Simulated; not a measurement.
# CH7BSSi at 2 levels of theory: results, times and hardware

CH7BSSi has 11 atoms, and is taken here as neutral and with spin multiplicity 3, which need not be its ground state. A run at the B3LYP5/6-31G level (58 basis functions) needed 8.0 s, on 2 threads of an Arm Neoverse V2. Every run below took under a minute.

Neighbour distances include: Si–S 2.23 Å, C–S 1.81 Å, B–S 2.00 Å, B–Si 1.96 Å. Single point with forces, run with an electronic-structure code. Settings: 6-31G (58 functions); unrestricted. B3LYP5 took 8.0 s on 2 threads of an Arm Neoverse V2. Result: energy −754.42316 hartree, dipole 3.38 D.

Another geometry was used too. Neighbour distances include: Si–S 2.29 Å, C–S 1.81 Å, B–S 2.01 Å, B–Si 2.04 Å. The geometry need not be a minimum. Single point, run with an electronic-structure code. Settings: cc-pVTZ-DK (226 functions); unrestricted. RPBE took 28 s on 2 threads of an Arm Neoverse V2. Result: energy −756.42483 hartree.

The B3LYP5/6-31G run was launched with `dft run in.yaml --threads 2 --pin off --events-out ev --progress --plain --max-ram 4352MiB`.

Each time is the wall time of a single run on a host shared with other jobs, which makes it rough. The program was a development build of December 2026, and later builds may differ in speed. Unless noted, its times include a search for a lower state from other starts. Results belong to these settings; their convergence is not shown here.
